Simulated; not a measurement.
# Timings for C2H6AlFSi: r²SCAN, CCSD(T) and more

C2H6AlFSi (SMILES C[SiH]=[CH][AlH][F]) has 11 atoms, and is taken here as neutral and with spin multiplicity 1. A run at the CCSD(T)/def2-SVP level (108 basis functions) finished in 8.4 s, on 2 threads of an Arm Neoverse V2.

Neighbour distances include: Al–F 1.67 Å, Si–C 1.72 to 1.87 Å, Al–C 1.90 Å, Si–H 1.49 Å. Single points, computed with an electronic-structure code. Hardware for each run: 2 threads of an Arm Neoverse V2.
- PBE0 (def2-TZVPD, 254 functions; also forces): 11 s; energy −711.29487 hartree, HOMO–LUMO gap 5.22 eV, dipole 2.53 D
- MP2 (def2-TZVPP, 261 functions; 13 frozen orbitals): 6.9 s; energy −710.44954 hartree, correlation energy −0.78805 hartree
- CCSD(T) (def2-SVP, 108 functions; 13 frozen orbitals): 8.4 s; energy −709.94609 hartree, correlation energy −0.68870 hartree

No ratio to PBE0/def2-TZVPD is drawn for MP2/def2-TZVPP or CCSD(T)/def2-SVP, since the runs differ in settings.

Another geometry was used too. Neighbour distances include: Al–F 1.66 Å, Si–C 1.77 to 1.89 Å, Al–C 1.94 Å, Si–H 1.47 Å. Single point, computed with an electronic-structure code. Settings: def2-SVP (108 functions); no search from other starts. r²SCAN-D4 took 2.4 s on 2 threads of an Arm Neoverse V2. Result: energy −711.17701 hartree.

The CCSD(T)/def2-SVP run was launched with `dft run input.yaml --threads 2 --pin off --max-ram 4350MiB --events-out events.jsonl --progress --plain --runs-dir runs`.

Each time is the wall time of a single run on a host shared with other jobs, which makes it rough. The times of the program are those of a development build of December 2026. Unless noted, its times include a search for a lower state from other starts. Results belong to these settings; their convergence is not shown here.
